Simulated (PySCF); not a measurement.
# C5H10ClFO at 3 levels of theory: results, times and hardware

C5H10ClFO (SMILES COC(C)(CF)CCl) has 18 atoms, and is taken here as neutral and with spin multiplicity 1. A TDDFT calculation at the PBE0/def2-SVPD level (253 basis functions) took 88 s in PySCF, on 1 thread of an Arm Neoverse N1.

Neighbour distances include: C–Cl 1.77 Å, C–F 1.37 Å, C–O 1.41 to 1.42 Å, C–C 1.53 to 1.54 Å. TDDFT calculations with polarisability, computed with PySCF 2.14.0 (with in-house routines). Settings: density fitting.

| Method | Basis | Lowest singlet excitation (eV) | HOMO–LUMO gap (eV) | Wall time | Hardware | Notes |
| --- | --- | --- | --- | --- | --- | --- |
| HCTH407 | cc-pVDZ (166 functions) | 5.98 | 5.91 | 35 s | 1 thread, Arm Neoverse V2 | 1 singlet and 5 triplets; Tamm–Dancoff; also fields on a grid |
| PBE0 | def2-SVPD (253 functions) | 7.14 | 8.29 | 88 s | 1 thread, Arm Neoverse N1 | 6 singlets and 2 triplets |
| WP04 | pcSseg-1 (193 functions) | 6.97 | 7.54 | 52 s | 1 thread, Arm Neoverse N1 | 3 singlets and 2 triplets |

No ratio to HCTH407/cc-pVDZ is drawn for PBE0/def2-SVPD or WP04/pcSseg-1, since the runs differ in hardware and settings.

Each time is the wall time of a single run on a shared host, where other jobs can slow it. The results hold for the settings shown, and need not be converged.
